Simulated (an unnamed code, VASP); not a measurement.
# CuSbF6: results and run times by method

The system is a crystal of composition CuSbF6. A relaxation of cell and atoms at the r²SCAN+rVV10 level (8 atoms, 6×6×4 k mesh) finished in 61 min in VASP, with 1 MPI rank on an Intel Xeon.

Starting cell: 8 atoms, space group P4/mmm, edges of 3.473, 3.473 and 6.583 Å, angles of 90°, 9.92 Å³ per atom. Relaxation of cell and atoms, computed with VASP 6.6.1. Settings: plane waves to 600 eV with PAW (Cu, F, Sb); a 6×6×4 k mesh; no spin polarisation. r²SCAN+rVV10 took 61 min with 1 MPI rank on an Intel Xeon. Result: relaxed volume 9.70 Å³/atom, no gap.

The time of r²SCAN+rVV10 includes a first step with PBE, which took 1.7 min.

Starting cell: 8 atoms, space group P1, edges of 3.489, 3.448 and 6.590 Å, angles of 89.6°, 90° and 89.9°, 9.91 Å³ per atom. Relaxation of cell and atoms, computed with the unnamed code. Further output: fields on a grid. Settings: plane waves to 420 eV with PAW; a 6×6×4 k mesh; no spin polarisation; PBEsol. Result: relaxed volume 12.70 Å³/atom, no gap.

Each step of the r²SCAN+rVV10 run was launched with `mpirun -np 1 vasp_std > vasp.out`.

Each time is the wall time of a single run on a host shared with other jobs, which makes it rough. The unnamed code was a development build of December 2026. The results hold for the settings shown, and need not be converged.
